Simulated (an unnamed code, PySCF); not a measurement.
# How long does PBE0 take for C4H5N3?

C4H5N3 (SMILES Nc1ccnnc1) has 12 atoms, and is taken here as neutral and with spin multiplicity 1. A TDDFT calculation at the PBE0/def2-SVPD level (180 basis functions) needed 21 s in PySCF, on 1 thread of an Intel Xeon 6975P-C (Granite Rapids).

Neighbour distances include: N–N 1.30 Å, C–N 1.31 to 1.36 Å, C–C 1.39 to 1.41 Å, N–H 1.00 to 1.01 Å. Single points, computed with the unnamed code. Hardware for each run: 2 threads of an AMD EPYC 7R43 (Zen 3).

| Method | Basis | Energy (hartree) | Notes |
| --- | --- | --- | --- |
| r²SCAN-D4 | def2-SVP (123 functions) | −319.23547 | no search from other starts |
| HF | STO-3G (40 functions) | −313.67379 |  |

Another geometry was used too. Neighbour distances include: N–N 1.30 Å, C–N 1.31 to 1.36 Å, C–C 1.39 to 1.41 Å, N–H 1.01 Å. TDDFT calculation with polarisability, run with PySCF 2.14.0 (with in-house routines). Settings: def2-SVPD (180 functions); density fitting. PBE0 (6 singlets and 2 triplets) took 21 s on 1 thread of an Intel Xeon 6975P-C (Granite Rapids). Result: lowest singlet excitation 3.66 eV, HOMO–LUMO gap 5.37 eV.

The r²SCAN-D4/def2-SVP run was launched with `dft run input.yaml --threads 2 --pin off --max-ram 4350MiB --events-out events.jsonl --progress --plain --runs-dir runs`.

Each time is the wall time of a single run on a shared host, where other jobs can slow it. The unnamed code was a development build of December 2026. The results hold for the settings shown, and need not be converged.
